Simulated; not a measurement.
CH2P2: results and run times by method

CH2P2 (SMILES P#CP) has 5 atoms, and is taken here as neutral and with spin multiplicity 3, which need not be its ground state. A run at the full CI/STO-3G level (25 basis functions) took 1.7 min, on 1 thread of an Arm Neoverse V1. Every run below took under five minutes.

Neighbour distances: C–P 1.56 to 1.75 Å, P–H 1.40 Å. Single points, run with an electronic-structure code. Settings: STO-3G (25 functions); unrestricted. Hardware for each run: 1 thread of an Arm Neoverse V1.

Method   Energy (hartree)  Correlation energy (hartree)  Wall time  Notes
PBE      −713.20060        –                             7.2 s
revPBE   −713.45609        –                             6.6 s
r²SCAN   −713.54015        –                             23 s
HF       −712.21463        –                             0.85 s
B3LYP    −713.59652        –                             4.5 s
PBE0     −713.30375        –                             4.8 s
ωB97M-V  −713.64458        –                             57 s
B2PLYP   −713.23002        –                             6.6 s      11 frozen orbitals
MP2      −712.29864        −0.08400                      1.1 s      11 frozen orbitals
RPA@PBE  −712.41885        −0.24142                      12 s       11 frozen orbitals
full CI  −712.38090        –                             1.7 min    11 frozen orbitals

No ratio to PBE is drawn for the higher levels, because of searches for a lower state. ⟨S²⟩ of the unrestricted determinant reaches 2.39, against 2.00 for a pure spin state.

The full CI run was launched with:
    dft run run.yaml --threads 1 --pin off --max-ram 2610MiB --events-out events.jsonl --progress --plain --runs-dir runs

Times are wall-clock times, each measured once on a host shared with other jobs, which makes it rough. The program was a development build of December 2026, and later builds may differ in speed. Unless noted, its times include a search for a lower state from other starts. The results hold for the settings shown, and need not be converged.
